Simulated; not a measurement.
# Timings for Ga64As63S: r²SCAN and HSE06

The system is a supercell of composition Ga64As63S with a charge of −1 per cell. A run at the HSE06 level (128 atoms, 1×1×1 shifted k mesh) needed 4.3 min, on one NVIDIA GB200 GPU and 8 threads of an Arm Neoverse V2.

Cell: 128 atoms, edges of 16.009 Å, angles of 60°, 22.67 Å³ per atom. Single points with forces, populations and analysis of states, run with an electronic-structure code. Settings: a 1×1×1 shifted k mesh; no spin polarisation; symmetry off. Each one ran with one NVIDIA GB200 GPU and 8 threads of an Arm Neoverse V2.

| Method | Basis | Gap (eV) | Largest force (eV/Å) | Wall time |
| --- | --- | --- | --- | --- |
| r²SCAN | PAW, 500 eV | 0.15 | 0.037 | 15 s |
| HSE06 | PAW, 420 eV | – | 0.059 | 4.3 min |

No ratio is drawn from the two times, since the runs differ in settings. At one k point in this cell, the results of HSE06 may be off.

The HSE06 run was launched with `dft run in.yaml --threads 8 --pin off --max-ram 118750MiB --runs-dir r --events-out ev --progress --plain --backend cuda --devices 0, --max-vram 170GiB`.

Each time is the wall time of a single run on a shared host, where other jobs can slow it. Other jobs may have used the GPU too. The program was a development build of December 2026, and later builds may differ in speed. Gaps lie between the cell's highest filled and lowest empty level on the k mesh. The results hold for the settings shown, and need not be converged.
